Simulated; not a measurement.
# The cost of calculations on C4H6FO2

C4H6FO2 (SMILES FC[C+]1OCCO1) has 13 atoms, and is taken here with a charge of +1 and with spin multiplicity 1. A run at the CCSD(T)/def2-SVP level (128 basis functions) took 23 s, on 2 threads of an Intel Xeon. Every run below took under a minute.

Neighbour distances: C–F 1.34 Å, C–O 1.27 to 1.46 Å, C–C 1.49 to 1.53 Å, C–H 1.10 to 1.11 Å. Single points, run with an electronic-structure code. Each run used 2 threads of an Intel Xeon.
- MP2 (def2-TZVPP, 301 functions; 7 frozen orbitals): 13 s; energy −405.36653 hartree, correlation energy −1.33150 hartree
- CCSD(T) (def2-SVP, 128 functions; 7 frozen orbitals): 23 s; energy −404.68791 hartree, correlation energy −1.13887 hartree

No cost ratio is given, since the runs differ in settings.

Another geometry was used too. Neighbour distances: C–F 1.35 Å, C–O 1.27 to 1.44 Å, C–C 1.49 to 1.54 Å, C–H 1.09 to 1.10 Å. Single point, computed with an electronic-structure code. Settings: def2-SVP (128 functions); no search from other starts. r²SCAN-D4 took 2.6 s on 2 threads of an Intel Xeon. Result: energy −405.51437 hartree.

The CCSD(T)/def2-SVP run was launched with `dft run input.yaml --threads 2 --pin off --max-ram 4350MiB --events-out events.jsonl --progress --plain --runs-dir runs`.

Each time is the wall time of a single run on a shared host, where other jobs can slow it. The program was a development build of December 2026, and later builds may differ in speed. Unless noted, its times include a search for a lower state from other starts. Results belong to these settings; their convergence is not shown here.
